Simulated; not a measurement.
# ZrGeTe at 4 levels of theory: results, times and hardware

The system is a crystal of composition ZrGeTe. A run at the HSE06 level (6 atoms, 10×10×4 k mesh) needed 7.7 min, on 8 threads of an Intel Xeon Platinum 8375C (Ice Lake).

Cell: 6 atoms, space group P4/nmm, edges of 3.839, 3.839 and 8.580 Å, angles of 90°, 21.07 Å³ per atom. Single points with forces and stress, run with an electronic-structure code. Settings: plane waves to 420 eV with PAW; no spin polarisation.
- PBEsol (9×9×4 mesh): 9.8 s on 2 threads of an Arm Neoverse V1; no gap, pressure 0.0 GPa, largest force 0.015 eV/Å
- HSE06 (10×10×4 mesh; also bands on a path): 7.7 min on 8 threads of an Intel Xeon Platinum 8375C (Ice Lake); no gap, pressure 2.0 GPa, largest force 0.006 eV/Å
- PBE0 (8×8×4 mesh): 23 min on 4 threads of an Intel Xeon at 2.5 GHz (Skylake/Cascade Lake); no gap, pressure 2.0 GPa, largest force 0.033 eV/Å

No ratio to PBEsol is drawn for HSE06 or PBE0, since the runs differ in hardware and settings.

Starting cell: 6 atoms, space group P4/nmm, edges of 3.889, 3.889 and 8.694 Å, angles of 90°, 21.91 Å³ per atom. Relaxation of cell and atoms, computed with an electronic-structure code. Settings: plane waves to 500 eV with PAW; a 10×10×4 k mesh; no spin polarisation. r²SCAN took 8.8 min on 1 thread of an Intel Xeon at 2.7 GHz. Result: relaxed volume 23.71 Å³/atom, no gap.

The HSE06 run was launched with `dft run input.yaml --threads 8 --pin off --max-ram 20480MiB --backend cpu --events-out ev --progress --plain --runs-dir out`.

Times are wall-clock times, each measured once on a shared host, where other jobs can slow it. The times of the program are those of a development build of December 2026. The results hold for the settings shown, and need not be converged.
